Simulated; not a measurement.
# Timings for LaHf7O15: PBE, HSE06 and more

The system is a supercell of composition LaHf7O15. A run at the HSE06 level (23 atoms, 1×1×1 shifted k mesh) finished in 13 s, on one NVIDIA H100 GPU and 2 threads of an AMD EPYC 7R13 (Zen 3). Every run below took under a minute.

Cell: 23 atoms, edges of 7.471, 6.784 and 7.336 Å, angles of 63.8°, 65.7° and 61.7°, 12.35 Å³ per atom. Single points with forces, computed with an electronic-structure code. Settings: spin-polarised; total moment held. Hardware for each run: one NVIDIA H100 GPU and 2 threads of an AMD EPYC 7R13 (Zen 3).
- PBE (plane waves to 420 eV with PAW (an earlier set); 2×2×2 shifted mesh): 8.8 s; gap 1.17 eV, largest force 0.357 eV/Å, net moment 1.00 μB
- r²SCAN (plane waves to 500 eV with PAW (an earlier set); 1×1×1 shifted mesh): 9.0 s; gap 1.63 eV, largest force 0.266 eV/Å, net moment 1.00 μB
- HSE06 (plane waves to 420 eV with PAW (an earlier set); 1×1×1 shifted mesh): 13 s; gap 2.26 eV, largest force 0.208 eV/Å, net moment 1.00 μB

No ratio to PBE is drawn for r²SCAN or HSE06, since the runs differ in settings. At one k point in this cell, the results of HSE06 may be off.

Times are wall-clock times, each measured once on a host shared with other jobs, which makes it rough. Other jobs may have used the GPU too. The program was a development build of December 2026, and later builds may differ in speed. With spin, its times can include a search for a lower state. Gaps lie between the cell's highest filled and lowest empty level on the k mesh. The 1×1×1 mesh is coarse, and a denser one would cost more. The results hold for the settings shown, and need not be converged.
